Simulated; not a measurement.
BH3SO2 at 11 levels of theory: results, times and hardware

BH3SO2 has 7 atoms, and is taken here with a charge of +1 and with spin multiplicity 2. A run at the CCSD(T)/cc-pVDZ level (75 basis functions) took 35 s, on 1 thread of an Arm Neoverse V1. Every run below took under five minutes.

Neighbour distances: B–S 1.83 Å, B–O 1.36 Å, S–H 1.34 Å, O–H 0.96 Å. Single points, run with an electronic-structure code. Settings: cc-pVDZ (75 functions); unrestricted. Each run used 1 thread of an Arm Neoverse V1.

Method    Energy (hartree)  Correlation energy (hartree)  Wall time  Notes
PBE       −574.70816        –                             11 s
SVWN5     −572.34387        –                             6.3 s
r²SCAN    −574.96281        –                             19 s
HF        −573.51033        –                             2.9 s
HSE06     −574.72879        –                             13 s
PBE0      −574.74394        –                             11 s
ωB97M-V   −574.99720        –                             2.0 min
PBE-QIDH  −574.57796        –                             15 s       8 frozen orbitals
MP2       −574.07348        −0.56315                      3.0 s      8 frozen orbitals
RPA@PBE   −574.36385        −0.90773                      17 s       8 frozen orbitals
CCSD(T)   −574.12152        −0.61119                      35 s       8 frozen orbitals

No ratio to PBE is drawn for the higher levels, because of different settings or searches for a lower state. MP2 gives 92 % of the correlation energy of CCSD(T).

The CCSD(T) run was launched with:
    dft run job.yaml --threads 1 --pin off --max-ram 2610MiB --events-out events.jsonl --progress --plain --runs-dir runs

Each time is the wall time of a single run on a shared host, where other jobs can slow it. The program was a development build of December 2026, and later builds may differ in speed. Unless noted, its times include a search for a lower state from other starts. The results hold for the settings shown, and need not be converged.
